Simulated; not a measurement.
# What PBE and r²SCAN cost for Mg6NiGa

The system is a crystal of composition Mg6NiGa. A run at the r²SCAN level (8 atoms, 8×8×8 k mesh) finished in 2.5 min, on 1 thread of an Intel Xeon Platinum 8375C (Ice Lake). Every run below took under five minutes.

Cell: 8 atoms, space group Amm2, edges of 4.783, 6.021 and 6.021 Å, angles of 61.7°, 90° and 90°, 19.08 Å³ per atom. Single points with forces and stress, run with an electronic-structure code. Settings: no spin polarisation.
- LDA (plane waves to 420 eV with PAW; 8×6×6 mesh; also Bader charges and fields on a grid): 53 s on 2 threads of an Intel Xeon Platinum 8488C (Sapphire Rapids); no gap, pressure −3.3 GPa, largest force 0.113 eV/Å
- PBE (plane waves to 420 eV with PAW; 8×6×6 mesh; also Bader charges and fields on a grid): 64 s on 2 threads of an Intel Xeon Platinum 8488C (Sapphire Rapids); no gap, pressure 0.4 GPa, largest force 0.045 eV/Å
- r²SCAN (plane waves to 500 eV with PAW; 8×8×8 mesh; also populations): 2.5 min on 1 thread of an Intel Xeon Platinum 8375C (Ice Lake); no gap, pressure −0.9 GPa, largest force 0.040 eV/Å

No ratio to PBE is drawn for r²SCAN, since the runs differ in hardware and settings.

The r²SCAN run was launched with `dft run input.yaml --threads 1 --pin off --max-ram 2560MiB --backend cpu --events-out ev --progress --plain --runs-dir out`.

Each time is the wall time of a single run on a host shared with other jobs, which makes it rough. The program was a development build of December 2026, and later builds may differ in speed. Results belong to these settings; their convergence is not shown here.
